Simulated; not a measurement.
How long does CCSD(T) take for C5H6F2Si?

C5H6F2Si (SMILES C#CC1(F)CC[SiH]1F) has 14 atoms, and is taken here as neutral and with spin multiplicity 1. A run at the CCSD(T)/def2-SVP level (146 basis functions) needed 35 s, on 4 threads of an Arm Neoverse V1.

Neighbour distances include: Si–F 1.64 Å, Si–C 1.89 to 1.94 Å, C–F 1.39 Å, C–C 1.22 to 1.57 Å. Single points, computed with an electronic-structure code. Each run used 4 threads of an Arm Neoverse V1.

Method   Basis                       Energy (hartree)  Correlation energy (hartree)  Wall time  Notes
MP2      def2-TZVPP (343 functions)  −682.19459        −1.41541                      11 s       12 frozen orbitals
CCSD(T)  def2-SVP (146 functions)    −681.41546        −1.21145                      35 s       12 frozen orbitals

No ratio is drawn from the two times, since the runs differ in settings.

Another geometry was used too. Neighbour distances include: Si–F 1.61 Å, Si–C 1.91 to 1.94 Å, C–F 1.40 Å, C–C 1.20 to 1.55 Å. Single point, computed with an electronic-structure code. Settings: def2-SVP (146 functions); no search from other starts. r²SCAN-D4 took 2.1 s on 4 threads of an Arm Neoverse V1. Result: energy −682.65768 hartree.

The CCSD(T)/def2-SVP run was launched with:
    dft run input.yaml --threads 4 --pin off --max-ram 7830MiB --events-out events.jsonl --progress --plain --runs-dir runs

Times are wall-clock times, each measured once on a host shared with other jobs, which makes it rough. The program was a development build of December 2026, and later builds may differ in speed. Unless noted, its times include a search for a lower state from other starts. The results hold for the settings shown, and need not be converged.
